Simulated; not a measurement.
# Timings for CH2BGaN: HF and r²SCAN

CH2BGaN (SMILES [CH]1[B]2[NH][Ga]12) has 6 atoms, and is taken here as neutral and with spin multiplicity 2. A run at the r²SCAN-D4/def2-SVP level (84 basis functions) took 2.7 s, on 2 threads of an Intel Xeon at 2.7 GHz. Every run below took under ten seconds.

Neighbour distances include: Ga–N 2.23 Å, Ga–C 2.34 Å, Ga–B 2.44 Å, B–N 1.34 Å. Single points, computed with an electronic-structure code. Settings: unrestricted. Hardware for each run: 2 threads of an Intel Xeon at 2.7 GHz.

| Method | Basis | Energy (hartree) | Wall time | Notes |
| --- | --- | --- | --- | --- |
| r²SCAN-D4 | def2-SVP (84 functions) | −2043.30257 | 2.7 s | no search from other starts |
| HF | STO-3G (35 functions) | −2017.58405 | 5.1 s |  |

No ratio is drawn from the two times, since the runs differ in settings. ⟨S²⟩ of the unrestricted determinant reaches 1.94, against 0.75 for a pure spin state.

The r²SCAN-D4/def2-SVP run was launched with `dft run input.yaml --threads 2 --pin off --max-ram 4350MiB --events-out events.jsonl --progress --plain --runs-dir runs`.

Each time is the wall time of a single run on a host shared with other jobs, which makes it rough. The program was a development build of December 2026, and later builds may differ in speed. Unless noted, its times include a search for a lower state from other starts. The results hold for the settings shown, and need not be converged.
